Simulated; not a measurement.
# How long does r²SCAN take for LaO?

The system is a crystal of composition LaO. A relaxation of cell and atoms at the r²SCAN level (2 atoms, 13×13×13 k mesh) needed 15 s, on 2 threads of an Intel Xeon Platinum 8488C (Sapphire Rapids). Every run below took under a minute.

Starting cell: 2 atoms, space group Pm-3m, edges of 3.654 Å, angles of 90°, 24.39 Å³ per atom. Relaxations of cell and atoms, computed with an electronic-structure code. Settings: no spin polarisation.

| Method | Basis | k mesh | Relaxed volume (Å³/atom) | Gap (eV) | Wall time | Hardware | Notes |
| --- | --- | --- | --- | --- | --- | --- | --- |
| PBE | PAW, 420 eV | 12×12×12 | 15.78 | none | 23 s | 1 thread, Arm Neoverse V2 | also fields on a grid |
| PBEsol | PAW, 420 eV | 12×12×12 | 15.02 | none | 8.8 s | 1 thread, AMD EPYC 9R45 (Zen 5) | also fields on a grid |
| r²SCAN | PAW, 500 eV | 13×13×13 | 15.60 | none | 15 s | 2 threads, Intel Xeon Platinum 8488C (Sapphire Rapids) |  |

No ratio to PBE is drawn for r²SCAN, since the runs differ in hardware and settings.

The r²SCAN run was launched with `dft run input.yaml --threads 2 --pin off --max-ram 5120MiB --backend cpu --events-out ev --progress --plain --runs-dir out`.

Times are wall-clock times, each measured once on a shared host, where other jobs can slow it. The program was a development build of December 2026, and later builds may differ in speed. Results belong to these settings; their convergence is not shown here.
